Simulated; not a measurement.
# Timings for GeHOF: PBE, CCSDT(Q) and more

GeHOF has 4 atoms, and is taken here as neutral and with spin multiplicity 1. A run at the CCSDT(Q)/cc-pVDZ level (60 basis functions) took 29 s, on 1 thread of an Arm Neoverse V1.

Neighbour distances: Ge–F 1.72 Å, Ge–O 1.62 Å, Ge–H 1.53 Å. Single points, computed with an electronic-structure code. Settings: cc-pVDZ (60 functions). Each one ran with 1 thread of an Arm Neoverse V1.

| Method | Energy (hartree) | Correlation energy (hartree) | HOMO–LUMO gap (eV) | Wall time | Notes |
| --- | --- | --- | --- | --- | --- |
| PBE | −2252.15397 | – | 4.13 | 0.96 s |  |
| r²SCAN | −2252.54941 | – | – | 2.5 s |  |
| HF | −2250.19964 | – | – | 1.5 s | unrestricted |
| B3LYP | −2252.67752 | – | – | 1.6 s |  |
| PBE0 | −2252.19581 | – | 6.55 | 1.6 s |  |
| ωB97M-V | −2252.47302 | – | 11.00 | 7.0 s |  |
| B2PLYP | −2252.09083 | – | – | 2.3 s | 16 frozen orbitals |
| MP2 | −2250.68020 | −0.48054 | – | 4.2 s | 16 frozen orbitals; no search from other starts; also forces |
| RPA@PBE | −2250.86680 | −0.72056 | – | 2.1 s | 16 frozen orbitals |
| CCSD(T) | −2250.69754 | −0.49790 | – | 1.2 s | 16 frozen orbitals |
| BCCD(T) | −2250.69787 | −0.49823 | – | 1.5 s | 16 frozen orbitals |
| CCSDT(Q) | −2250.70065 | −0.50100 | – | 29 s | 16 frozen orbitals |

On like hardware and at like settings, RPA@PBE took about 0.85 times as long as r²SCAN, CCSD(T) about 0.50 times and CCSDT(Q) about 12 times. A ratio under one can come from fewer iterations or a quieter host. No ratio to r²SCAN is drawn for MP2, since the runs differ in settings. CCSDT(Q) lies 3.11 millihartree below CCSD(T).

The CCSDT(Q) run was launched with `dft run in.yaml --threads 1 --pin off --events-out ev --progress --plain --max-ram 2393MiB`.

Times are wall-clock times, each measured once on a host shared with other jobs, which makes it rough. The times of the program are those of a development build of December 2026. Unless noted, its times include a search for a lower state from other starts. Results belong to these settings; their convergence is not shown here.
